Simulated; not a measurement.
What SVWN5 and PBE0 cost for CH9NSi3

CH9NSi3 (SMILES C[Si]N([SiH3])[SiH3]) has 14 atoms, and is taken here as neutral and with spin multiplicity 3, which need not be its ground state. A run at the PBE0-D4/STO-3G level (46 basis functions) finished in 1.3 s, on 4 threads of an Intel Xeon Platinum 8488C (Sapphire Rapids). Every run below took under ten seconds.

Neighbour distances: Si–N 1.75 Å, Si–C 1.90 Å, Si–H 1.48 to 1.49 Å, C–H 1.09 to 1.10 Å. Single point, run with an electronic-structure code. Settings: STO-3G (46 functions); unrestricted. PBE0-D4 took 1.3 s on 4 threads of an Intel Xeon Platinum 8488C (Sapphire Rapids). Result: energy −954.94492 hartree.

Another geometry was used too. Neighbour distances: Si–N 1.69 to 1.81 Å, Si–C 1.90 Å, Si–H 1.41 to 1.51 Å, C–H 1.07 to 1.15 Å. The geometry need not be a minimum. Single point with forces, computed with an electronic-structure code. Settings: def2-mTZVPP (169 functions); unrestricted. SVWN5 took 1.6 s on 4 threads of an Intel Xeon Platinum 8488C (Sapphire Rapids). Result: energy −962.39443 hartree, dipole 0.23 D.

The PBE0-D4/STO-3G run was launched with:
    dft run in.yaml --threads 4 --pin off --events-out ev --progress --plain --max-ram 10444MiB

Each time is the wall time of a single run on a shared host, where other jobs can slow it. The times of the program are those of a development build of December 2026. Unless noted, its times include a search for a lower state from other starts. The results hold for the settings shown, and need not be converged.
